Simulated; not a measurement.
The cost of calculations on C3H6AlBrO

C3H6AlBrO (SMILES [CH3][Al]([Br])[CH2]C=O) has 12 atoms, and is taken here as neutral and with spin multiplicity 1. A run at the CCSD(T)/def2-SVP level (136 basis functions) finished in 25 s, on 2 threads of an Intel Xeon Platinum 8375C (Ice Lake). Every run below took under a minute.

Neighbour distances include: Al–Br 2.28 Å, Al–C 1.94 to 1.98 Å, C–O 1.21 Å, C–C 1.49 Å. Single points, run with an electronic-structure code. Hardware for each run: 2 threads of an Intel Xeon Platinum 8375C (Ice Lake).

Method   Basis                       Energy (hartree)  Correlation energy (hartree)  Wall time  Notes
MP2      def2-TZVPP (298 functions)  −3007.54433       −1.08143                      11 s       18 frozen orbitals
CCSD(T)  def2-SVP (136 functions)    −3006.79367       −0.95331                      25 s       18 frozen orbitals

No cost ratio is given, since the runs differ in settings.

The CCSD(T)/def2-SVP run was launched with:
    dft run input.yaml --threads 2 --pin off --max-ram 5220MiB --events-out events.jsonl --progress --plain --runs-dir runs

Times are wall-clock times, each measured once on a host shared with other jobs, which makes it rough. The times of the program are those of a development build of December 2026. Unless noted, its times include a search for a lower state from other starts. Results belong to these settings; their convergence is not shown here.
